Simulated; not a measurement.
# The cost of calculations on Cu15O8

The system is a supercell of composition Cu15O8. A run at the HSE06 level (23 atoms, 1×1×1 shifted k mesh) finished in 55 s, on one NVIDIA H100 GPU and 2 threads of an AMD EPYC 7R13 (Zen 3), building on an earlier run. Every run below took under a minute.

Cell: 23 atoms, edges of 7.446 Å, angles of 109.5°, 13.82 Å³ per atom. Single points with forces, run with an electronic-structure code. Settings: a 1×1×1 shifted k mesh; spin-polarised; total moment held. Each run used one NVIDIA H100 GPU and 2 threads of an AMD EPYC 7R13 (Zen 3).

| Method | Basis | Gap (eV) | Largest force (eV/Å) | Net moment (μB) | Wall time | Notes |
| --- | --- | --- | --- | --- | --- | --- |
| PBE | PAW (an earlier set), 550 eV | 0.19 | 0.033 | 1.00 | 21 s |  |
| r²SCAN | PAW (an earlier set), 500 eV | 0.23 | 0.383 | 1.00 | 24 s |  |
| HSE06 | PAW (an earlier set), 420 eV | 0.91 | 0.415 | 1.00 | 55 s | started from an earlier run; also populations, field gradients and analysis of states |

No ratio to PBE is drawn for r²SCAN or HSE06, since the runs differ in settings. At one k point in this cell, the results of HSE06 may be off.

Each time is the wall time of a single run on a shared host, where other jobs can slow it. Other jobs may have used the GPU too. The times of the program are those of a development build of December 2026. With spin, its times can include a search for a lower state. Gaps lie between the cell's highest filled and lowest empty level on the k mesh. The 1×1×1 mesh is coarse, and a denser one would cost more. Results belong to these settings; their convergence is not shown here.
